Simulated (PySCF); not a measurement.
How long does r²SCAN take for DyHO2?

DyHO2 has 4 atoms, and is taken here with a charge of −1 and with spin multiplicity 1. A run at the r²SCAN level (64 basis functions) needed 3.6 s in PySCF, on 2 threads of an Intel Xeon Platinum 8375C (Ice Lake), building on an earlier run. Every run below took under ten seconds.

Neighbour distances: Dy–O 2.04 to 2.26 Å, O–H 0.96 Å. Single points with forces, run with PySCF 2.14.0. Settings: Dy lcecp-0-SVP with ECP56, O def2-SVP, H def2-SVP (64 functions); density fitting; 10 f electrons in the core, outside the multiplicity; started from an earlier run. Each one ran with 2 threads of an Intel Xeon Platinum 8375C (Ice Lake).

Method  Energy (hartree)  HOMO–LUMO gap (eV)  Wall time
PBE     −181.74313        0.61                3.1 s
r²SCAN  −181.81661        0.82                3.6 s

No cost ratio is given, because of a start from an earlier run. The highest filled level lies above zero in at least one run, where the extra charge is then held only by the finite basis.

The r²SCAN run was launched with:
    OMP_NUM_THREADS=2 python run.py

Times are wall-clock times, each measured once on a shared host, where other jobs can slow it. Results belong to these settings; their convergence is not shown here.
